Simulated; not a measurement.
# What MP2 and CCSD(T) cost for C2H7BFGa

C2H7BFGa (SMILES B[CH](F)[GaH][CH3]) has 12 atoms, and is taken here as neutral and with spin multiplicity 1. A run at the CCSD(T)/def2-SVP level (123 basis functions) took 11 s, on 2 threads of an Intel Xeon 6975P-C (Granite Rapids). Every run below took under a minute.

Neighbour distances include: Ga–C 1.97 to 2.12 Å, C–F 1.39 Å, B–C 1.49 Å, Ga–H 1.57 Å. Single points, run with an electronic-structure code. Each one ran with 2 threads of an Intel Xeon 6975P-C (Granite Rapids).

| Method | Basis | Energy (hartree) | Correlation energy (hartree) | Wall time | Notes |
| --- | --- | --- | --- | --- | --- |
| MP2 | def2-TZVPP (270 functions) | −2128.15995 | −0.93568 | 7.5 s | 13 frozen orbitals |
| CCSD(T) | def2-SVP (123 functions) | −2127.57047 | −0.83600 | 11 s | 13 frozen orbitals |

No ratio is drawn from the two times, since the runs differ in settings.

The CCSD(T)/def2-SVP run was launched with `dft run input.yaml --threads 2 --pin off --max-ram 5220MiB --events-out events.jsonl --progress --plain --runs-dir runs`.

Times are wall-clock times, each measured once on a host shared with other jobs, which makes it rough. The times of the program are those of a development build of December 2026. Unless noted, its times include a search for a lower state from other starts. Results belong to these settings; their convergence is not shown here.
